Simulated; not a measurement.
# The cost of calculations on SnGeNH5F

SnGeNH5F has 9 atoms, and is taken here with a charge of +1 and with spin multiplicity 1. A run at the CCSD(T)/def2-SVP level (111 basis functions) took 14 s, on 2 threads of an Intel Xeon Platinum 8375C (Ice Lake).

Neighbour distances include: Sn–Ge 2.69 Å, Sn–F 2.25 Å, Sn–N 2.40 Å, Ge–F 1.97 Å. Single points, computed with an electronic-structure code. Settings: core potential. Each one ran with 2 threads of an Intel Xeon Platinum 8375C (Ice Lake).

| Method | Basis | Energy (hartree) | Correlation energy (hartree) | HOMO–LUMO gap (eV) | Wall time | Notes |
| --- | --- | --- | --- | --- | --- | --- |
| PBE0 | def2-TZVPD (232 functions) | −2448.38102 | – | 4.60 | 8.1 s | also forces |
| MP2 | def2-TZVPP (230 functions) | −2446.45179 | −1.03054 | – | 6.9 s | 15 frozen orbitals |
| CCSD(T) | def2-SVP (111 functions) | −2445.69349 | −0.73501 | – | 14 s | 15 frozen orbitals |

No ratio to PBE0/def2-TZVPD is drawn for MP2/def2-TZVPP or CCSD(T)/def2-SVP, since the runs differ in settings.

The CCSD(T)/def2-SVP run was launched with `dft run input.yaml --threads 2 --pin off --max-ram 4350MiB --events-out events.jsonl --progress --plain --runs-dir runs`.

Times are wall-clock times, each measured once on a host shared with other jobs, which makes it rough. The times of the program are those of a development build of December 2026. Unless noted, its times include a search for a lower state from other starts. The results hold for the settings shown, and need not be converged.
